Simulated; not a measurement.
How long does CCSD(T) take for AlNH3S?

AlNH3S has 6 atoms, and is taken here as neutral and with spin multiplicity 2. A run at the CCSD(T)/def2-TZVPP level (157 basis functions) finished in 62 s, on 2 threads of an Arm Neoverse V1. Every run below took under five minutes.

Neighbour distances include: Al–S 2.18 Å, Al–N 1.79 Å, S–H 1.34 Å, Al–H 1.57 Å. Single points, computed with an electronic-structure code. Settings: def2-TZVPP (157 functions); unrestricted. Hardware for each run: 2 threads of an Arm Neoverse V1.

Method     Energy (hartree)  Correlation energy (hartree)  Wall time  Notes
PBE-D4     −696.83822        –                             4.9 s
r²SCAN-D4  −697.13361        –                             8.5 s
B3LYP-D4   −697.26574        –                             6.0 s
PBE0-D4    −696.89797        –                             6.0 s
ωB97M-V    −697.15112        –                             30 s
CCSD(T)    −696.19704        −0.48338                      62 s       11 frozen orbitals

No ratio to PBE-D4 is drawn for the higher levels, because of different settings or searches for a lower state.

The CCSD(T) run was launched with:
    dft run in.yaml --threads 2 --pin off --events-out ev --progress --plain --max-ram 4352MiB

Times are wall-clock times, each measured once on a host shared with other jobs, which makes it rough. The times of the program are those of a development build of December 2026. Unless noted, its times include a search for a lower state from other starts. Results belong to these settings; their convergence is not shown here.
